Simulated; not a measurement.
Timings for C2H4Cl: PBE, CCSD(T) and more

C2H4Cl has 7 atoms, and is taken here as neutral and with spin multiplicity 2. A run at the CCSD(T)/def2-TZVPP level (160 basis functions) finished in 91 s, on 2 threads of an Arm Neoverse V1. Every run below took under five minutes.

Neighbour distances: C–Cl 1.72 Å, C–C 1.32 Å, C–H 1.08 Å. No bond of normal length joins C2H3Cl and H, which come within 3.28 Å. Single points, computed with an electronic-structure code. Settings: unrestricted. Each run used 2 threads of an Arm Neoverse V1.

Method     Basis                       Energy (hartree)  Correlation energy (hartree)  Wall time  Notes
BLYP-D4    def2-TZVPP (160 functions)  −538.70059        –                             3.0 s
PBE-D4     def2-TZVPP (160 functions)  −538.44180        –                             3.0 s
B97M-V     def2-TZVPP (160 functions)  −538.61466        –                             13 s
r²SCAN-D4  def2-TZVPP (160 functions)  −538.65327        –                             6.5 s
HF         STO-3G (23 functions)       −531.54564        –                             0.15 s
B3LYP-D4   def2-TZVPP (160 functions)  −538.76082        –                             3.4 s
PBE0-D4    def2-TZVPP (160 functions)  −538.48725        –                             3.5 s
ωB97M-V    def2-TZVPP (160 functions)  −538.66278        –                             12 s
PBE-QIDH   def2-TZVPP (160 functions)  −538.38705        –                             7.5 s      7 frozen orbitals
MP2        def2-QZVPP (304 functions)  −538.06827        −0.55633                      33 s       7 frozen orbitals
RPA@PBE    def2-TZVPP (160 functions)  −538.33660        −0.87283                      4.4 s      7 frozen orbitals
CCSD(T)    def2-TZVPP (160 functions)  −538.06932        −0.57388                      91 s       7 frozen orbitals

No ratio to PBE-D4/def2-TZVPP is drawn for the higher levels, because of different settings or searches for a lower state. ⟨S²⟩ of the unrestricted determinant reaches 1.00, against 0.75 for a pure spin state.

The CCSD(T)/def2-TZVPP run was launched with:
    dft run in.yaml --threads 2 --pin off --events-out ev --progress --plain --max-ram 4352MiB

Times are wall-clock times, each measured once on a shared host, where other jobs can slow it. The program was a development build of December 2026, and later builds may differ in speed. Unless noted, its times include a search for a lower state from other starts. The results hold for the settings shown, and need not be converged.
